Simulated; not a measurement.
# What PBE and CCSD(T) cost for C2H6AlNOSi

C2H6AlNOSi has 12 atoms, and is taken here as neutral and with spin multiplicity 1. A run at the CCSD(T)/def2-TZVPP level (292 basis functions) finished in 5.8 min, on 4 threads of an Arm Neoverse V1. Every run below took under ten minutes.

Neighbour distances include: Al–Si 2.27 Å, Si–O 1.69 Å, Al–O 1.75 Å, Al–N 1.90 Å. Single points, run with an electronic-structure code. Each run used 4 threads of an Arm Neoverse V1.

| Method | Basis | Energy (hartree) | Correlation energy (hartree) | HOMO–LUMO gap (eV) | Dipole (D) | Wall time | Notes |
| --- | --- | --- | --- | --- | --- | --- | --- |
| PBE-D4 | def2-TZVPP (292 functions) | −741.32705 | – | 2.14 | 5.62 | 3.8 s | also forces |
| r²SCAN-D4 | def2-TZVPP (292 functions) | −741.69153 | – | 2.54 | 5.74 | 7.0 s | also forces |
| PBE0-D4 | def2-TZVPP (292 functions) | −741.38452 | – | 4.31 | – | 4.6 s |  |
| ωB97M-V | def2-TZVPP (292 functions) | −741.73989 | – | 8.56 | 5.73 | 18 s | also forces |
| ωB97X-V | def2-TZVPP (292 functions) | −741.70072 | – | 8.84 | – | 12 s |  |
| B2PLYP | def2-TZVPP (292 functions) | −741.45548 | – | – | – | 9.0 s | 14 frozen orbitals |
| MP2 | def2-QZVPP (548 functions) | −740.57282 | −1.02138 | – | – | 38 s | 14 frozen orbitals |
| CCSD(T) | def2-TZVPP (292 functions) | −740.56294 | −1.03750 | – | – | 5.8 min | 14 frozen orbitals |

On like hardware and at like settings, r²SCAN-D4/def2-TZVPP took about 1.9 times as long as PBE-D4/def2-TZVPP, and ωB97M-V/def2-TZVPP about 4.7 times. No ratio to PBE-D4/def2-TZVPP is drawn for the other higher levels, since the runs differ in settings.

The CCSD(T)/def2-TZVPP run was launched with `dft run in.yaml --threads 4 --pin off --events-out ev --progress --plain --max-ram 10444MiB`.

Each time is the wall time of a single run on a shared host, where other jobs can slow it. The program was a development build of December 2026, and later builds may differ in speed. Unless noted, its times include a search for a lower state from other starts. The results hold for the settings shown, and need not be converged.
